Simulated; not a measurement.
# Si2S: results and run times by method

Si2S has 3 atoms, and is taken here as neutral and with spin multiplicity 3, which need not be its ground state. A run at the PBE0-D4/def2-TZVP level (111 basis functions) took 1.6 s, on 4 threads of an Arm Neoverse V2. Every run below took under ten seconds.

Neighbour distances: Si–S 2.15 Å, Si–Si 2.56 Å. Single points, run with an electronic-structure code. Settings: def2-TZVP (111 functions); unrestricted; no search from other starts. Each one ran with 4 threads of an Arm Neoverse V2.

| Method | Energy (hartree) | Wall time | Notes |
| --- | --- | --- | --- |
| PBE-D4 | −976.69797 | 0.95 s | started from an earlier run |
| r²SCAN-D4 | −977.06813 | 2.8 s | started from an earlier run |
| PBE0-D4 | −976.77053 | 1.6 s |  |

No ratio to PBE-D4 is drawn for r²SCAN-D4 or PBE0-D4, because of different settings or a start from an earlier run.

The PBE0-D4 run was launched with `dft run in.yaml --threads 4 --pin off --events-out ev --progress --plain --max-ram 3916MiB`.

Each time is the wall time of a single run on a shared host, where other jobs can slow it. The times of the program are those of a development build of December 2026. The results hold for the settings shown, and need not be converged.
